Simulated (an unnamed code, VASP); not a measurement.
# What PBE and r²SCAN cost for WO3

The system is a crystal of composition WO3. A run at the r²SCAN level (16 atoms, 5×5×5 k mesh) needed 17 min in VASP, with 1 MPI rank on an Intel Xeon Platinum 8375C (Ice Lake).

Starting cell: 16 atoms, space group Im-3, edges of 6.509 Å, angles of 109.5°, 13.27 Å³ per atom. Relaxation of the atoms, run with the unnamed code. Further output: populations and field gradients. Settings: plane waves to 420 eV with PAW; a 5×5×5 k mesh; no spin polarisation; PBE. Result: gap 0.97 eV.

Cell: 16 atoms, space group Im-3, edges of 6.509 Å, angles of 109.5°, 13.27 Å³ per atom. Single point with forces, stress and field gradients, computed with VASP 6.6.1. Settings: plane waves to 580 eV with PAW (O, W_sv); a 5×5×5 k mesh; no spin polarisation. r²SCAN took 17 min with 1 MPI rank on an Intel Xeon Platinum 8375C (Ice Lake). Result: gap 1.24 eV, pressure −1.8 GPa, largest force 0.041 eV/Å.

The time of r²SCAN includes a first step with PBE, which took 3.9 min.

Each step of the r²SCAN run was launched with `mpirun -np 1 vasp_std > vasp.out`.

Times are wall-clock times, each measured once on a shared host, where other jobs can slow it. Gaps are read on the k mesh, which can miss the band edges. Results belong to these settings; their convergence is not shown here.
